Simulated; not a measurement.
# Timings for In31GaP31: PBEsol and HSE06

The system is a supercell of composition In31GaP31. A run at the HSE06 level (63 atoms, 1×1×1 shifted k mesh) took 55 s, on one NVIDIA GB200 GPU and 8 threads of an Arm Neoverse V2.

Cell: 63 atoms, edges of 11.756 Å, angles of 90°, 25.79 Å³ per atom. Single point with forces, populations and analysis of states, computed with an electronic-structure code. Settings: plane waves to 420 eV with PAW; a 1×1×1 shifted k mesh; spin-polarised; symmetry off. HSE06 took 55 s on one NVIDIA GB200 GPU and 8 threads of an Arm Neoverse V2. Result: largest force 0.072 eV/Å.

At one k point in this cell, the results of HSE06 may be off.

Starting cell: 63 atoms, edges of 11.756 Å, angles of 90°, 25.79 Å³ per atom. Its atoms' positions may differ from those above. Relaxation of the atoms, computed with an electronic-structure code. Further output: populations. Settings: plane waves to 420 eV with PAW; a 1×1×1 shifted k mesh; spin-polarised; symmetry off. PBEsol took 4.9 s on one NVIDIA GB200 GPU and 8 threads of an Arm Neoverse V2. Result: gap 0.24 eV, net moment 1.00 μB.

The HSE06 run was launched with `dft run in.yaml --threads 8 --pin off --max-ram 118750MiB --runs-dir r --events-out ev --progress --plain --backend cuda --devices 0, --max-vram 170GiB`.

Each time is the wall time of a single run on a host shared with other jobs, which makes it rough. Other jobs may have used the GPU too. The program was a development build of December 2026, and later builds may differ in speed. With spin, its times can include a search for a lower state. Gaps lie between the cell's highest filled and lowest empty level on the k mesh. The results hold for the settings shown, and need not be converged.
